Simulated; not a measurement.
# The cost of calculations on CBeOS

CBeOS (SMILES S=[C]1[Be][O]1) has 4 atoms, and is taken here as neutral and with spin multiplicity 1. A run at the r²SCAN-D4/def2-SVP level (55 basis functions) finished in 0.85 s, on 2 threads of an Arm Neoverse V1.

Neighbour distances: C–S 1.60 Å, C–O 1.31 Å, Be–O 1.54 Å, Be–C 1.63 Å. Single points, computed with an electronic-structure code. Each one ran with 2 threads of an Arm Neoverse V1.
- r²SCAN-D4 (def2-SVP, 55 functions; no search from other starts): 0.85 s; energy −525.88161 hartree
- HF (STO-3G, 24 functions): 0.14 s; energy −518.75290 hartree

No ratio is drawn from the two times, since the runs differ in settings.

The r²SCAN-D4/def2-SVP run was launched with `dft run input.yaml --threads 2 --pin off --max-ram 4350MiB --events-out events.jsonl --progress --plain --runs-dir runs`.

Times are wall-clock times, each measured once on a shared host, where other jobs can slow it. The times of the program are those of a development build of December 2026. Unless noted, its times include a search for a lower state from other starts. Results belong to these settings; their convergence is not shown here.
